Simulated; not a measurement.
# Timings for SiPH5Se: LDA, CCSD(T) and more

SiPH5Se (SMILES P[SiH2][SeH]) has 8 atoms, and is taken here as neutral and with spin multiplicity 1. A run at the CCSD(T)/def2-TZVPP level (202 basis functions) finished in 90 s, on 2 threads of an Arm Neoverse V1. Every run below took under five minutes.

Neighbour distances include: Si–Se 2.28 Å, Si–P 2.25 Å, Se–H 1.47 Å, P–H 1.42 Å. Single points, computed with an electronic-structure code. Each one ran with 2 threads of an Arm Neoverse V1.

| Method | Basis | Energy (hartree) | Correlation energy (hartree) | HOMO–LUMO gap (eV) | Dipole (D) | Wall time | Notes |
| --- | --- | --- | --- | --- | --- | --- | --- |
| LDA | def2-TZVPP (202 functions) | −3029.56563 | – | 4.70 | – | 1.6 s |  |
| BLYP-D4 | def2-TZVPP (202 functions) | −3035.48635 | – | 4.71 | – | 2.8 s |  |
| B97M-V | def2-TZVPP (202 functions) | −3034.85397 | – | 5.32 | – | 14 s |  |
| r²SCAN-D4 | def2-TZVPP (202 functions) | −3035.38840 | – | 5.36 | 0.45 | 7.5 s | also forces |
| CAM-B3LYP-D4 | def2-TZVPP (202 functions) | −3035.58969 | – | 9.05 | – | 4.8 s |  |
| HSE06-D4 | def2-TZVPP (202 functions) | −3034.90936 | – | 6.01 | – | 4.8 s |  |
| PBE0-D4 | def2-TZVPP (202 functions) | −3034.92078 | – | 6.78 | – | 4.5 s |  |
| PBE-QIDH | def2-TZVPP (202 functions) | −3034.42553 | – | – | – | 8.0 s | 19 frozen orbitals |
| MP2 | def2-QZVPP (379 functions) | −3033.42910 | −0.88610 | – | – | 23 s | 19 frozen orbitals |
| RPA@PBE | def2-TZVPP (202 functions) | −3033.39279 | −0.96688 | – | – | 6.0 s | 19 frozen orbitals |
| CCSD(T) | def2-TZVPP (202 functions) | −3033.10746 | −0.63070 | – | – | 90 s | 19 frozen orbitals |

At the same numerical settings on the same kind of machine, PBE-QIDH/def2-TZVPP took about 4.9 times as long as LDA/def2-TZVPP, RPA@PBE/def2-TZVPP about 3.6 times and CCSD(T)/def2-TZVPP about 55 times. No ratio to LDA/def2-TZVPP is drawn for r²SCAN-D4/def2-TZVPP or MP2/def2-QZVPP, since the runs differ in settings.

The CCSD(T)/def2-TZVPP run was launched with `dft run in.yaml --threads 2 --pin off --events-out ev --progress --plain --max-ram 4352MiB`.

Times are wall-clock times, each measured once on a host shared with other jobs, which makes it rough. The program was a development build of December 2026, and later builds may differ in speed. Unless noted, its times include a search for a lower state from other starts. The results hold for the settings shown, and need not be converged.
